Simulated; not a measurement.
# The cost of calculations on Zr18GaC3H9O36

The system is a slab of composition Zr18GaC3H9O36. A run at the HSE06-D3(BJ) level (67 atoms, 1×1×1 k mesh) took 12 s, on one NVIDIA H100 GPU and 4 threads of an AMD EPYC 7R13 (Zen 3). Every run below took under a minute.

Cell: 67 atoms, edges of 10.798, 10.798 and 19.908 Å, angles of 90°, 90° and 60°. Single points, run with an electronic-structure code. Settings: a 1×1×1 k mesh; no spin polarisation. Hardware for each run: one NVIDIA H100 GPU and 4 threads of an AMD EPYC 7R13 (Zen 3).

| Method | Basis | Gap (eV) | Largest force (eV/Å) | Wall time | Notes |
| --- | --- | --- | --- | --- | --- |
| PBE-D3(BJ) | PAW, 420 eV | 2.55 | 0.500 | 1.9 s | also forces |
| r²SCAN+rVV10 | PAW, 500 eV | 2.94 | 0.391 | 15 s | also forces |
| HSE06-D3(BJ) | PAW, 420 eV | 3.91 | – | 12 s |  |

No ratio to PBE-D3(BJ) is drawn for r²SCAN+rVV10 or HSE06-D3(BJ), since the runs differ in settings. From PBE-D3(BJ) to HSE06-D3(BJ) the gap goes from 2.55 to 3.91 eV.

Times are wall-clock times, each measured once on a shared host, where other jobs can slow it. Other jobs may have used the GPU too. The times of the program are those of a development build of December 2026. Gaps lie between the cell's highest filled and lowest empty level on the k mesh. The results hold for the settings shown, and need not be converged.
